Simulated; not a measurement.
# CH4ClFMg at 2 levels of theory: results, times and hardware

CH4ClFMg has 8 atoms, and is taken here as neutral and with spin multiplicity 1. A geometry optimisation at the B3LYP-D4/6-31G* level (76 basis functions) took 26 s, on 2 threads of an Intel Xeon Platinum 8375C (Ice Lake).

Neighbour distances at the start: Mg–F 1.91 Å, Mg–C 2.08 Å, Cl–H 1.31 Å, C–H 1.10 Å. No bond of normal length joins CH3FMg and HCl, which come within 2.17 Å. Geometry optimisation, computed with an electronic-structure code. Settings: 6-31G* (76 functions). B3LYP-D4 took 26 s on 2 threads of an Intel Xeon Platinum 8375C (Ice Lake). Result: energy −800.73006 hartree, dipole 1.66 D.

Neighbour distances at the start: Mg–F 1.91 Å, Mg–C 2.07 Å, Cl–H 1.31 Å, C–H 1.10 Å. No bond of normal length joins CH3FMg and HCl, which come within 2.17 Å. Geometry optimisation, computed with an electronic-structure code. Settings: 6-31G* (76 functions). r²SCANh took 42 s on 2 threads of an Intel Xeon Platinum 8488C (Sapphire Rapids). Result: energy −800.54918 hartree, dipole 1.63 D.

The B3LYP-D4 run was launched with `dft run input.yaml --threads 2 --pin off --max-ram 3072MiB --backend cpu --events-out ev --progress --plain --runs-dir out`.

Each time is the wall time of a single run on a shared host, where other jobs can slow it. The program was a development build of December 2026, and later builds may differ in speed. Unless noted, its times include a search for a lower state from other starts. The results hold for the settings shown, and need not be converged.
